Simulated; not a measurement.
What PBE and r²SCAN cost for IrCd2

The system is a crystal of composition IrCd2. A run at the r²SCAN level (6 atoms, 8×8×8 k mesh) finished in 2.0 min, on 1 thread of an AMD EPYC 9R14 (Zen 4).

Cell: 6 atoms, space group P4/mmm, edges of 5.534 Å, angles of 106.9°, 106.9° and 114.8°, 21.60 Å³ per atom. Single points with forces, stress, bands on a path, DOS, Bader charges and populations, run with an electronic-structure code. Settings: an 8×8×8 k mesh; no spin polarisation. Hardware for each run: 1 thread of an AMD EPYC 9R14 (Zen 4).

Method  Basis        Gap (eV)  Pressure (GPa)  Wall time  Notes
PBE     PAW, 420 eV  none      0.0             78 s
r²SCAN  PAW, 500 eV  none      −3.1            2.0 min    also fields on a grid

No cost ratio is given, since the runs differ in settings.

The r²SCAN run was launched with:
    dft run input.yaml --threads 1 --pin off --max-ram 2560MiB --backend cpu --events-out ev --progress --plain --runs-dir out

Times are wall-clock times, each measured once on a host shared with other jobs, which makes it rough. The program was a development build of December 2026, and later builds may differ in speed. Results belong to these settings; their convergence is not shown here.
